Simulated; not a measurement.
# The cost of calculations on CH3KO

CH3KO has 6 atoms, and is taken here as neutral and with spin multiplicity 1. A run at the r²SCAN-D4/def2-SVP level (67 basis functions) needed 5.5 s, on 1 thread of an Intel Xeon at 2.5 GHz (Skylake/Cascade Lake). Every run below took under ten seconds.

Neighbour distances: K–O 2.14 Å, K–C 3.41 Å, C–O 1.36 Å, C–H 1.10 to 1.11 Å. Single points, run with an electronic-structure code. Each one ran with 1 thread of an Intel Xeon at 2.5 GHz (Skylake/Cascade Lake).
- r²SCAN-D4 (def2-SVP, 67 functions; no search from other starts): 5.5 s; energy −714.78844 hartree
- HF (STO-3G, 26 functions): 0.93 s; energy −706.00110 hartree

No ratio is drawn from the two times, since the runs differ in settings. A busy host probably lengthened the run of r²SCAN-D4/def2-SVP.

The r²SCAN-D4/def2-SVP run was launched with `dft run input.yaml --threads 1 --pin off --max-ram 2610MiB --events-out events.jsonl --progress --plain --runs-dir runs`.

Each time is the wall time of a single run on a shared host, where other jobs can slow it. The program was a development build of December 2026, and later builds may differ in speed. Unless noted, its times include a search for a lower state from other starts. The results hold for the settings shown, and need not be converged.
